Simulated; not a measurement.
# What PBE and r²SCAN cost for LiAu2Al

The system is a crystal of composition LiAu2Al. A relaxation of cell and atoms at the r²SCAN level (4 atoms, 12×12×12 k mesh) took 64 s, on 1 thread of an Arm Neoverse V2.

Starting cell: 4 atoms, space group Fm-3m, edges of 4.452 Å, angles of 60°, 15.60 Å³ per atom. Relaxation of cell and atoms, run with an electronic-structure code. Settings: plane waves to 500 eV with PAW; a 12×12×12 k mesh; no spin polarisation. r²SCAN took 64 s on 1 thread of an Arm Neoverse V2. Result: relaxed volume 15.16 Å³/atom, no gap.

Starting cell: 4 atoms, space group Fm-3m, edges of 4.409 Å, angles of 60°, 15.15 Å³ per atom. Relaxation of cell and atoms, computed with an electronic-structure code. Settings: plane waves to 420 eV with PAW; a 6×6×6 k mesh; no spin polarisation. PBE took 6.2 s on 1 thread of an Arm Neoverse V2. Result: relaxed volume 15.60 Å³/atom, no gap.

The r²SCAN run was launched with `dft run input.yaml --threads 1 --pin off --max-ram 2560MiB --backend cpu --events-out ev --progress --plain --runs-dir out`.

Times are wall-clock times, each measured once on a shared host, where other jobs can slow it. The times of the program are those of a development build of December 2026. The results hold for the settings shown, and need not be converged.
